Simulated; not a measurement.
MoC: results and run times by method

The system is a crystal of composition MoC. A relaxation of cell and atoms at the r²SCAN level (2 atoms, 21×21×20 k mesh) finished in 2.1 min, on 1 thread of an Arm Neoverse V1.

Starting cell: 2 atoms, space group P-6m2, edges of 2.912, 2.912 and 2.820 Å, angles of 90°, 90° and 120°, 10.36 Å³ per atom. Relaxations of cell and atoms, run with an electronic-structure code. Settings: a 21×21×20 k mesh; no spin polarisation. Each run used 1 thread of an Arm Neoverse V1.

Method      Basis        Relaxed volume (Å³/atom)  Gap (eV)  Wall time
PBE-D3(BJ)  PAW, 420 eV  10.19                     none      85 s
r²SCAN      PAW, 500 eV  10.34                     none      2.1 min

No cost ratio is given, since the runs differ in settings.

The r²SCAN run was launched with:
    dft run input.yaml --threads 1 --pin off --max-ram 2560MiB --backend cpu --events-out ev --progress --plain --runs-dir out

Times are wall-clock times, each measured once on a host shared with other jobs, which makes it rough. The program was a development build of December 2026, and later builds may differ in speed. Results belong to these settings; their convergence is not shown here.
